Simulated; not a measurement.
# How long does CCSD(T) take for C5H15AsSi?

C5H15AsSi (SMILES C[As]([SiH3])C(C)(C)C) has 22 atoms, and is taken here as neutral and with spin multiplicity 1. A run at the CCSD(T)/def2-TZVPP level (455 basis functions) took 52 s, on one NVIDIA H100 GPU and 5 threads of an AMD EPYC 7R13 (Zen 3). Every run below took under a minute.

Neighbour distances include: Si–As 2.36 Å, C–As 1.98 to 2.01 Å, C–C 1.52 Å, Si–H 1.49 Å. Single points, computed with an electronic-structure code. Each run used one NVIDIA H100 GPU and 5 threads of an AMD EPYC 7R13 (Zen 3).

| Method | Basis | Energy (hartree) | Correlation energy (hartree) | HOMO–LUMO gap (eV) | Dipole (D) | Wall time | Notes |
| --- | --- | --- | --- | --- | --- | --- | --- |
| LDA | def2-TZVPP (455 functions) | −2718.65477 | – | 4.84 | – | 8.0 s |  |
| revPBE-D4 | def2-TZVPP (455 functions) | −2724.77658 | – | 4.98 | – | 8.0 s |  |
| B97M-V | def2-TZVPP (455 functions) | −2724.54422 | – | 5.34 | – | 8.5 s |  |
| r²SCAN-D4 | def2-TZVPP (455 functions) | −2724.86385 | – | 5.44 | 1.39 | 8.0 s | also forces |
| CAM-B3LYP-D4 | def2-TZVPP (455 functions) | −2725.04142 | – | 8.93 | – | 9.5 s |  |
| HSE06-D4 | def2-TZVPP (455 functions) | −2724.37578 | – | 5.98 | – | 7.0 s |  |
| PBE0-D4 | def2-TZVPP (455 functions) | −2724.39531 | – | 6.74 | – | 10 s |  |
| B2PLYP | def2-TZVPP (455 functions) | −2724.32576 | – | – | – | 11 s | 19 frozen orbitals |
| MP2 | def2-QZVPP (894 functions) | −2723.00056 | −1.65028 | – | – | 26 s | 19 frozen orbitals |
| RPA@PBE | def2-TZVPP (455 functions) | −2723.39518 | −2.19610 | – | – | 12 s | 19 frozen orbitals |
| CCSD(T) | def2-TZVPP (455 functions) | −2722.72425 | −1.43701 | – | – | 52 s | 19 frozen orbitals |

No ratio to LDA/def2-TZVPP is drawn for the higher levels, because of different settings or a GPU on a shared host. A busy host probably lengthened the runs of LDA/def2-TZVPP, PBE0-D4/def2-TZVPP and RPA@PBE/def2-TZVPP.

The CCSD(T)/def2-TZVPP run was launched with `dft run in.yaml --threads 5 --pin off --events-out ev --progress --plain --max-ram 66560MiB --backend cuda --devices 0, --max-vram 37GiB`.

Times are wall-clock times, each measured once on a host shared with other jobs, which makes it rough. Other jobs may have used the GPU too. The program was a development build of December 2026, and later builds may differ in speed. Unless noted, its times include a search for a lower state from other starts. The results hold for the settings shown, and need not be converged.
